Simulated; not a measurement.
# How long does B2PLYP take for Cu6O?

Cu6O has 7 atoms, and is taken here as neutral and with spin multiplicity 1. A run at the B2PLYP/def2-TZVP level (301 basis functions) took 31 s, on 4 threads of an Arm Neoverse V2, building on an earlier run.

Neighbour distances: Cu–Cu 2.32 to 2.62 Å, Cu–O 1.86 to 2.08 Å. Single points, run with an electronic-structure code. Settings: def2-TZVP (301 functions); no search from other starts; started from an earlier run. Each one ran with 4 threads of an Arm Neoverse V2.

| Method | Energy (hartree) | HOMO–LUMO gap (eV) | Dipole (D) | Wall time | Notes |
| --- | --- | --- | --- | --- | --- |
| PBE-D4 | −9917.05825 | 1.01 | 2.34 | 11 s | also forces |
| r²SCAN-D4 | −9918.45269 | 1.14 | – | 19 s |  |
| B3LYP-D4 | −9918.82879 | 2.33 | – | 18 s |  |
| PBE0-D4 | −9916.97484 | 2.65 | – | 25 s |  |
| B2PLYP | −9916.66332 | – | – | 31 s | 55 frozen orbitals |

No ratio to PBE-D4 is drawn for the higher levels, since the runs differ in settings.

The B2PLYP run was launched with `dft run in.yaml --threads 4 --pin off --events-out ev --progress --plain --max-ram 4787MiB`.

Times are wall-clock times, each measured once on a shared host, where other jobs can slow it. The times of the program are those of a development build of December 2026. The results hold for the settings shown, and need not be converged.
